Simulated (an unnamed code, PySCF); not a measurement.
Timings for C5H12FN: KT2, PBE0 and more

C5H12FN (SMILES CN(C)CCCF) has 19 atoms, and is taken here as neutral and with spin multiplicity 1. An NMR calculation at the PBE0/pcSseg-1 level (179 basis functions) took 19 s in PySCF, on 1 thread of an Intel Xeon 6975P-C (Granite Rapids).

Neighbour distances: C–F 1.38 Å, C–N 1.45 Å, C–C 1.52 to 1.53 Å, C–H 1.09 to 1.11 Å. NMR calculations with field gradients, run with PySCF 2.14.0 (with in-house routines). Settings: density fitting. Each run used 1 thread of an Intel Xeon 6975P-C (Granite Rapids).

Method  Basis                      Mean C shielding (ppm)  Mean H shielding (ppm)  HOMO–LUMO gap (eV)  Wall time  Notes
KT2     6-31++G** (198 functions)  144.6                   29.05                   4.62                35 s       also a triplet excitation
PBE0    pcSseg-1 (179 functions)   133.4                   29.13                   7.63                19 s

No ratio is drawn from the two times, since the runs differ in settings.

Neighbour distances: C–F 1.38 Å, C–N 1.45 Å, C–C 1.52 to 1.53 Å, C–H 1.09 to 1.11 Å. Single point, computed with the unnamed code. Settings: def2-SVP (158 functions); no search from other starts; r²SCAN-D4 on 4 threads of an Arm Neoverse V2. Result: energy −351.86593 hartree.

The r²SCAN-D4/def2-SVP run was launched with:
    dft run input.yaml --threads 4 --pin off --max-ram 7830MiB --events-out events.jsonl --progress --plain --runs-dir runs

Times are wall-clock times, each measured once on a host shared with other jobs, which makes it rough. The results hold for the settings shown, and need not be converged.
